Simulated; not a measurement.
# How long does B3LYP take for AlHCl2F?

AlHCl2F has 5 atoms, and is taken here as neutral and with spin multiplicity 2. A geometry optimisation at the B3LYP/def2-SVP level (73 basis functions) finished in 33 s, on 2 threads of an Arm Neoverse V2. Every run below took under a minute.

Neighbour distances at the start: Al–Cl 2.10 Å, Al–H 1.56 Å. No bond of normal length joins AlHCl2 and F, which come within 2.11 Å. Geometry optimisation, computed with an electronic-structure code. Settings: def2-SVP (73 functions); unrestricted. B3LYP took 33 s on 2 threads of an Arm Neoverse V2. Result: energy −1262.96110 hartree, dipole 1.15 D.

Neighbour distances at the start: Al–Cl 2.10 Å, Al–H 1.57 Å. No bond of normal length joins AlHCl2 and F, which come within 2.10 Å. Geometry optimisation, run with an electronic-structure code. Settings: def2-SVP (73 functions); unrestricted. PBE took 19 s on 2 threads of an Intel Xeon Platinum 8488C (Sapphire Rapids). Result: energy −1262.30249 hartree, dipole 1.29 D.

The B3LYP run was launched with `dft run input.yaml --threads 2 --pin off --max-ram 3072MiB --backend cpu --events-out ev --progress --plain --runs-dir out`.

Each time is the wall time of a single run on a shared host, where other jobs can slow it. The program was a development build of December 2026, and later builds may differ in speed. Unless noted, its times include a search for a lower state from other starts. The results hold for the settings shown, and need not be converged.
